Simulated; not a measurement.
# Timings for Ga16SnAs15: LDA and r²SCAN

The system is a supercell of composition Ga16SnAs15. A relaxation of the atoms at the r²SCAN level (32 atoms, 2×2×2 shifted k mesh) needed 27 min, on 8 threads of an Arm Neoverse V1.

Starting cell: 32 atoms, edges of 9.814 Å, angles of 109.5°, 22.74 Å³ per atom. Relaxation of the atoms, run with an electronic-structure code. Further output: populations and fields on a grid. Settings: plane waves to 500 eV with PAW; a 2×2×2 shifted k mesh; spin-polarised. r²SCAN took 27 min on 8 threads of an Arm Neoverse V1. Result: no gap, net moment 0.50 μB.

Another structure of this composition, at the start: 32 atoms, edges of 9.705 Å, angles of 109.5°, 21.99 Å³ per atom. Relaxation of the atoms, computed with an electronic-structure code. Further output: populations. Settings: plane waves to 420 eV with PAW; a 4×4×4 shifted k mesh; spin-polarised. LDA took 38 min on 4 threads of an Intel Xeon 6975P-C (Granite Rapids). Result: no gap.

The r²SCAN run was launched with `dft run input.yaml --threads 8 --pin off --max-ram 20480MiB --backend cpu --events-out ev --progress --plain --runs-dir out`.

Each time is the wall time of a single run on a shared host, where other jobs can slow it. The program was a development build of December 2026, and later builds may differ in speed. With spin, its times can include a search for a lower state. Some runs may not have reached the lowest state. Results belong to these settings; their convergence is not shown here.
